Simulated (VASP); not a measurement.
# What PBE and r²SCAN cost for Sr3OsCu

The system is a crystal of composition Sr3OsCu. A run at the r²SCAN level (5 atoms, 8×8×8 k mesh) needed 24 min in VASP, with 1 MPI rank on an Intel Xeon (Emerald Rapids).

Cell: 5 atoms, space group Pm-3m, edges of 5.600 Å, angles of 90°, 35.12 Å³ per atom. Single points with populations, run with VASP 6.6.1. Settings: an 8×8×8 k mesh; spin-polarised.

| Method | Basis | Gap (eV) | Pressure (GPa) | Net moment (μB) | Wall time | Hardware | Notes |
| --- | --- | --- | --- | --- | --- | --- | --- |
| PBE | PAW (Cu, Os, Sr_sv), 520 eV | none | 0.1 | 1.64 | 6.9 min | 1 MPI rank, Intel Xeon Platinum 8488C (Sapphire Rapids) |  |
| r²SCAN | PAW (Cu, Os, Sr_sv), 660 eV | none | 0.3 | 1.87 | 24 min | 1 MPI rank, Intel Xeon (Emerald Rapids) | also fields on a grid |

No ratio is drawn from the two times, since the runs differ in hardware and settings. The time of r²SCAN includes a first step with PBE, which took 7.3 min.

Each step of the r²SCAN run was launched with `mpirun -np 1 vasp_std > vasp.out`.

Each time is the wall time of a single run on a shared host, where other jobs can slow it. Results belong to these settings; their convergence is not shown here.
